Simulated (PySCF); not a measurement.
# C11H18N2O3 at 3 levels of theory: results, times and hardware

C11H18N2O3 (SMILES CCC(C)C1NC(=O)C2CC(O)CN2C1=O) has 34 atoms, and is taken here as neutral and with spin multiplicity 1. An NMR calculation at the B3LYP/pcSseg-1 level (362 basis functions) took 3.7 min in PySCF, on 1 thread of an Intel Xeon at 2.3 GHz. Every run below took under ten minutes.

Neighbour distances include: C–O 1.21 to 1.40 Å, C–N 1.34 to 1.45 Å, C–C 1.52 to 1.54 Å, O–H 0.96 Å. NMR calculations, computed with PySCF 2.14.0 (with in-house routines). Settings: pcSseg-1 (362 functions); density fitting. Each one ran with 1 thread of an Intel Xeon at 2.3 GHz.

| Method | Mean C shielding (ppm) | Mean H shielding (ppm) | HOMO–LUMO gap (eV) | Wall time |
| --- | --- | --- | --- | --- |
| PBE | 115.1 | 29.27 | 4.78 | 5.0 min |
| B3LYP | 113.7 | 29.51 | 6.75 | 3.7 min |
| PBE0 | 120.1 | 29.40 | 7.23 | 3.8 min |

At the same numerical settings on the same kind of machine, PBE0 took about 0.76 times as long as PBE. A ratio under one can come from fewer iterations or a quieter host.

Times are wall-clock times, each measured once on a shared host, where other jobs can slow it. Results belong to these settings; their convergence is not shown here.
